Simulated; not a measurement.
# Timings for CH3SiZn: HF and r²SCAN

CH3SiZn has 6 atoms, and is taken here with a charge of −1 and with spin multiplicity 1. A run at the r²SCAN-D4/def2-SVPD level (102 basis functions) took 7.2 s, on 1 thread of an AMD EPYC (Zen 3).

Neighbour distances: Zn–Si 2.32 Å, Si–C 1.78 Å, C–H 1.09 Å. No bond of normal length joins CH2SiZn and H, which come within 2.21 Å. Single points, computed with an electronic-structure code. Each run used 1 thread of an AMD EPYC (Zen 3).
- r²SCAN-D4 (def2-SVPD, 102 functions; no search from other starts): 7.2 s; energy −2108.27196 hartree, HOMO–LUMO gap 1.42 eV
- HF (STO-3G, 35 functions): 4.8 s; energy −2081.68477 hartree

No cost ratio is given, since the runs differ in settings. The highest filled level lies above zero in at least one run, where the extra charge is then held only by the finite basis.

The r²SCAN-D4/def2-SVPD run was launched with `dft run input.yaml --threads 1 --pin off --max-ram 2610MiB --events-out events.jsonl --progress --plain --runs-dir runs`.

Times are wall-clock times, each measured once on a shared host, where other jobs can slow it. The times of the program are those of a development build of December 2026. Unless noted, its times include a search for a lower state from other starts. Results belong to these settings; their convergence is not shown here.
